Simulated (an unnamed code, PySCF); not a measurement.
Timings for C5H6F2OS: HCTH407, PBE0 and more

C5H6F2OS (SMILES O=S1C=C(F)CC(F)C1) has 15 atoms, and is taken here as neutral and with spin multiplicity 1. An NMR calculation at the PBE0/pcSseg-1 level (190 basis functions) took 36 s in PySCF, on 1 thread of an Arm Neoverse V1. Every run below took under a minute.

Neighbour distances include: S–O 1.46 Å, C–S 1.81 to 1.87 Å, C–F 1.36 to 1.38 Å, C–C 1.32 to 1.53 Å. NMR calculations, run with PySCF 2.14.0 (with in-house routines). Settings: density fitting.

Method   Basis                     Mean C shielding (ppm)  Mean H shielding (ppm)  HOMO–LUMO gap (eV)  Wall time  Hardware                                             Notes
HCTH407  6-31G* (142 functions)    104.5                   28.70                   4.06                43 s       1 thread, Intel Xeon Platinum 8259CL (Cascade Lake)
PBE0     pcSseg-1 (190 functions)  90.3                    27.77                   6.20                36 s       1 thread, Arm Neoverse V1                            also field gradients and fields on a grid
ωB97X    cc-pVDZ (160 functions)   108.8                   28.04                   10.83               29 s       1 thread, Arm Neoverse V1                            continuum solvent, cyclohexane

No ratio to HCTH407/6-31G* is drawn for PBE0/pcSseg-1 or ωB97X/cc-pVDZ, since the runs differ in hardware and settings.

Another geometry was used too. Neighbour distances include: S–O 1.46 Å, C–S 1.81 to 1.87 Å, C–F 1.36 to 1.39 Å, C–C 1.32 to 1.53 Å. Single point, computed with the unnamed code. Settings: def2-SVP (160 functions); no search from other starts. r²SCAN-D4 result: energy −866.42383 hartree.

The r²SCAN-D4/def2-SVP run was launched with:
    dft run input.yaml --threads 4 --pin off --max-ram 7830MiB --events-out events.jsonl --progress --plain --runs-dir runs

Times are wall-clock times, each measured once on a host shared with other jobs, which makes it rough. The results hold for the settings shown, and need not be converged.
